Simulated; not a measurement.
# LaNi4Si: results and run times by method

The system is a crystal of composition LaNi4Si. A relaxation of cell and atoms at the r²SCAN level (6 atoms, 8×8×8 k mesh) needed 52 s, on 8 threads of an Arm Neoverse V1. Every run below took under a minute.

Starting cell: 6 atoms, space group Cmmm, edges of 4.889, 4.889 and 3.963 Å, angles of 90°, 90° and 115.3°, 14.27 Å³ per atom. Relaxations of cell and atoms, computed with an electronic-structure code. Settings: an 8×8×8 k mesh; no spin polarisation.
- PBE (plane waves to 420 eV with PAW): 23 s on 8 threads of an AMD EPYC 7R43 (Zen 3); relaxed volume 14.51 Å³/atom, no gap
- PBEsol (plane waves to 420 eV with PAW): 24 s on 8 threads of an Arm Neoverse V2; relaxed volume 13.86 Å³/atom, no gap
- r²SCAN (plane waves to 500 eV with PAW): 52 s on 8 threads of an Arm Neoverse V1; relaxed volume 14.14 Å³/atom, no gap

No ratio to PBE is drawn for r²SCAN, since the runs differ in hardware and settings.

The r²SCAN run was launched with `dft run input.yaml --threads 8 --pin off --max-ram 14336MiB --backend cpu --events-out ev --progress --plain --runs-dir out`.

Times are wall-clock times, each measured once on a shared host, where other jobs can slow it. The program was a development build of December 2026, and later builds may differ in speed. The results hold for the settings shown, and need not be converged.
